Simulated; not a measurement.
C3H9AlO3 at 3 levels of theory: results, times and hardware

C3H9AlO3 has 16 atoms, and is taken here as neutral and with spin multiplicity 3, which need not be its ground state. A run at the PBE0-D4/def2-TZVP level (277 basis functions) needed 6.5 s, on one NVIDIA H100 GPU and 2 threads of an AMD EPYC 7R13 (Zen 3). Every run below took under ten seconds.

Neighbour distances: Al–O 1.69 Å, C–O 1.39 Å, C–H 1.10 to 1.11 Å. Single points, run with an electronic-structure code. Settings: def2-TZVP (277 functions); unrestricted; no search from other starts. Hardware for each run: one NVIDIA H100 GPU and 2 threads of an AMD EPYC 7R13 (Zen 3).

Method     Energy (hartree)  Wall time  Notes
PBE-D4     −587.39002        4.4 s      started from an earlier run
r²SCAN-D4  −587.70599        3.7 s      started from an earlier run
PBE0-D4    −587.39986        6.5 s

No ratio to PBE-D4 is drawn for r²SCAN-D4 or PBE0-D4, because of different settings or a start from an earlier run.

The PBE0-D4 run was launched with:
    dft run in.yaml --threads 2 --pin off --events-out ev --progress --plain --max-ram 31744MiB --backend cuda --devices 0, --max-vram 18GiB

Times are wall-clock times, each measured once on a shared host, where other jobs can slow it. Other jobs may have used the GPU too. The program was a development build of December 2026, and later builds may differ in speed. Results belong to these settings; their convergence is not shown here.
